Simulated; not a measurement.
Timings for CH6ClGaSn: r²SCAN, CCSD(T) and more

CH6ClGaSn (SMILES [CH3][SnH2][GaH][Cl]) has 10 atoms, and is taken here as neutral and with spin multiplicity 1. A run at the CCSD(T)/def2-SVP level (120 basis functions) needed 16 s, on 2 threads of an Intel Xeon 6975P-C (Granite Rapids). Every run below took under a minute.

Neighbour distances include: Ga–Sn 2.62 Å, Sn–C 2.16 Å, Ga–Cl 2.17 Å, Sn–H 1.72 Å. Single points, run with an electronic-structure code. Settings: core potential. Each run used 2 threads of an Intel Xeon 6975P-C (Granite Rapids).

Method   Basis                       Energy (hartree)  Correlation energy (hartree)  Wall time  Notes
MP2      def2-TZVPP (255 functions)  −2638.47050       −0.92762                      8.4 s      19 frozen orbitals
CCSD(T)  def2-SVP (120 functions)    −2637.74900       −0.66735                      16 s       19 frozen orbitals

No ratio is drawn from the two times, since the runs differ in settings.

Another geometry was used too. Neighbour distances include: Ga–Sn 2.64 Å, Sn–C 2.18 Å, Ga–Cl 2.08 Å, Sn–H 1.70 Å. Single point, computed with an electronic-structure code. Settings: def2-SVP (120 functions); no search from other starts; core potential. r²SCAN-D4 took 1.3 s on 2 threads of an Intel Xeon 6975P-C (Granite Rapids). Result: energy −2640.70052 hartree, HOMO–LUMO gap 4.07 eV.

The CCSD(T)/def2-SVP run was launched with:
    dft run input.yaml --threads 2 --pin off --max-ram 4350MiB --events-out events.jsonl --progress --plain --runs-dir runs

Times are wall-clock times, each measured once on a shared host, where other jobs can slow it. The program was a development build of December 2026, and later builds may differ in speed. Unless noted, its times include a search for a lower state from other starts. Results belong to these settings; their convergence is not shown here.
